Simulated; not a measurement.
# GaBHO: results and run times by method

GaBHO (SMILES [BH][O][Ga]) has 4 atoms, and is taken here as neutral and with spin multiplicity 2. A run at the CCSD(T)/def2-TZVP level (116 basis functions) finished in 35 s, on 1 thread of an Intel Xeon 6975P-C (Granite Rapids). Every run below took under a minute.

Neighbour distances: Ga–O 1.80 Å, B–O 1.32 Å, B–H 1.18 Å. Single points, run with an electronic-structure code. Settings: unrestricted. Each one ran with 1 thread of an Intel Xeon 6975P-C (Granite Rapids).

| Method | Basis | Energy (hartree) | Wall time | Notes |
| --- | --- | --- | --- | --- |
| r²SCAN-D4 | def2-SVP (65 functions) | −2025.14264 | 1.5 s | no search from other starts |
| HF | STO-3G (29 functions) | −1999.76390 | 2.1 s |  |

No ratio is drawn from the two times, since the runs differ in settings. ⟨S²⟩ of the unrestricted determinant reaches 1.93, against 0.75 for a pure spin state.

Neighbour distances at the start: Ga–O 1.80 Å, B–O 1.32 Å, B–H 1.18 Å. Geometry optimisation, run with an electronic-structure code. Settings: def2-TZVP (116 functions); unrestricted. PBE0 took 28 s on 1 thread of an Intel Xeon Platinum 8488C (Sapphire Rapids). Result: energy −2025.19851 hartree, dipole 2.56 D.

Another geometry was used too. Neighbour distances: Ga–O 1.89 Å, B–O 1.31 Å, B–H 1.21 Å. Single point, run with an electronic-structure code. Settings: def2-TZVP (116 functions); unrestricted. CCSD(T) (11 frozen orbitals) took 35 s on 1 thread of an Intel Xeon 6975P-C (Granite Rapids). Result: energy −2023.97551 hartree, correlation energy −0.53377 hartree.

The CCSD(T)/def2-TZVP run was launched with `dft run input.yaml --threads 1 --pin off --max-ram 2610MiB --events-out events.jsonl --progress --plain --runs-dir runs`.

Each time is the wall time of a single run on a shared host, where other jobs can slow it. The times of the program are those of a development build of December 2026. Unless noted, its times include a search for a lower state from other starts. Results belong to these settings; their convergence is not shown here.
